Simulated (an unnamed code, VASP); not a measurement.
How long does G₀W₀@PBE take for LiF?

The system is a crystal of composition LiF. A run at the G₀W₀@PBE level (4 atoms, 6×6×4 k mesh) needed 71 s in the unnamed code, on 2 threads of an AMD EPYC 7R43 (Zen 3).

Cell: 4 atoms, space group P6_3mc, edges of 3.081, 3.081 and 4.785 Å, angles of 90°, 90° and 120°, 9.83 Å³ per atom. Single points, run with the unnamed code. Settings: no spin polarisation.

Method      Basis                                k mesh   Gap (eV)  Pressure (GPa)  Correlation energy (eV/atom)  Wall time  Hardware                                            Notes
PBE         PAW, 420 eV                          12×12×6  7.85      3.0             –                             2.6 s      2 threads, Arm Neoverse V1                          also forces, stress and bands on a path
r²SCAN      PAW, 500 eV                          6×6×4    8.58      0.0             –                             1.7 s      4 threads, Arm Neoverse N1                          also forces and stress
HSE06       PAW, 420 eV                          6×6×4    10.03     0.9             –                             16 s       4 threads, Arm Neoverse V1                          also forces, stress, bands on a path and fields on a grid
PBE0        PAW, 420 eV                          6×6×4    10.79     0.8             –                             23 s       2 threads, Arm Neoverse V2                          also forces, stress and bands on a path
RPA@PBE     norm-conserving potentials, 1320 eV  6×6×4    –         –               −7.418                        17 min     1 × NVIDIA H100 + 2 threads, AMD EPYC 7R13 (Zen 3)  response to 364 eV, extrapolated
G₀W₀@HSE06  PAW, 420 eV                          6×6×4    12.93     –               –                             1.9 min    2 threads, AMD EPYC 7R43 (Zen 3)                    147 empty bands; screening to 140 eV; contour deformation
G₀W₀@LDA    PAW, 420 eV                          6×6×4    11.93     –               –                             70 s       2 threads, AMD EPYC 7R43 (Zen 3)                    147 empty bands; screening to 140 eV; contour deformation
G₀W₀@PBE    PAW, 420 eV                          6×6×4    11.96     –               –                             71 s       2 threads, AMD EPYC 7R43 (Zen 3)                    147 empty bands; screening to 140 eV; contour deformation

No ratio to PBE is drawn for the higher levels, since the runs differ in hardware and settings. The 12.93 eV of G₀W₀@HSE06 is a quasiparticle gap; its starting point has 10.03 eV.

The cell is the same as above. Single points, run with VASP 6.6.1. Settings: a 6×6×4 k mesh; no spin polarisation.

Method     Basis                      Gap (eV)  Hardware                                               Notes
PBE        PAW (F, Li_sv), 520 eV     7.84      1 MPI rank, Intel Xeon Platinum 8259CL (Cascade Lake)  also forces and stress
r²SCAN-D4  PAW (F, Li_sv), 520 eV     8.68      1 MPI rank, Intel Xeon Platinum 8375C (Ice Lake)       also forces and stress
HSE06      PAW (F, Li_sv), 520 eV     10.00     1 MPI rank, Intel Xeon Platinum 8375C (Ice Lake)       also forces and stress
G₀W₀@PBE   PAW (F_GW, Li_GW), 500 eV  12.03     1 MPI rank, Intel Xeon 6975P-C (Granite Rapids)        125 bands; screening to 120 eV; PRECFOCK = Fast

From PBE to HSE06 the gap goes from 7.84 to 10.00 eV. The 12.03 eV of G₀W₀@PBE is a quasiparticle gap; its starting point has 7.84 eV. r²SCAN-D4 and HSE06 include a first step with PBE.

The starting cell is the same as above. Relaxation of cell and atoms, run with the unnamed code. Settings: plane waves to 420 eV with PAW; a 6×6×4 k mesh; no spin polarisation. HSE06 took 68 s on 2 threads of an Arm Neoverse V2. Result: relaxed volume 9.99 Å³/atom, gap 9.96 eV.

Starting cell: 4 atoms, space group P6_3mc, edges of 3.124, 3.124 and 4.904 Å, angles of 90°, 90° and 120°, 10.37 Å³ per atom. Relaxations of cell and atoms, computed with VASP 6.6.1. Settings: plane waves to 600 eV with PAW (F, Li_sv); a 12×12×6 k mesh; no spin polarisation. Each run used 1 MPI rank on an Intel Xeon Platinum 8488C (Sapphire Rapids).

Method  Relaxed volume (Å³/atom)  Gap (eV)
PBEsol  9.93                      7.62
r²SCAN  9.75                      8.76

The cell relaxes to 9.75 Å³ per atom with r²SCAN, against 9.93 with PBEsol. r²SCAN includes a first step with PBE.

The G₀W₀@PBE (unnamed code) run was launched with:
    dft run input.yaml --threads 2 --pin off --max-ram 3686MiB --backend cpu --events-out ev --progress --plain --runs-dir out

Each time is the wall time of a single run on a shared host, where other jobs can slow it. Other jobs may have used the GPU too. The unnamed code was a development build of December 2026, and later builds may differ in speed. Gaps are read on the k mesh, which can miss the band edges. The results hold for the settings shown, and need not be converged.
